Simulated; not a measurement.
Al2As2: results and run times by method

The system is an interface cell of composition Al2As2. A run at the HSE06 level (4 atoms, 4×4×2 k mesh) needed 3.6 s, on one NVIDIA GB300 GPU and 8 threads of an Arm Neoverse V2. Every run below took under ten seconds.

Cell: 4 atoms, edges of 4.002, 4.002 and 5.685 Å, angles of 90°. Single points with forces, populations and analysis of states, run with an electronic-structure code. Settings: a 4×4×2 k mesh; no spin polarisation. Hardware for each run: one NVIDIA GB300 GPU and 8 threads of an Arm Neoverse V2.

Method  Basis        Gap (eV)  Wall time
r²SCAN  PAW, 500 eV  1.78      1.5 s
HSE06   PAW, 420 eV  2.07      3.6 s

No ratio is drawn from the two times, since the runs differ in settings.

Each time is the wall time of a single run on a shared host, where other jobs can slow it. Other jobs may have used the GPU too. The times of the program are those of a development build of December 2026. Gaps lie between the cell's highest filled and lowest empty level on the k mesh. The results hold for the settings shown, and need not be converged.
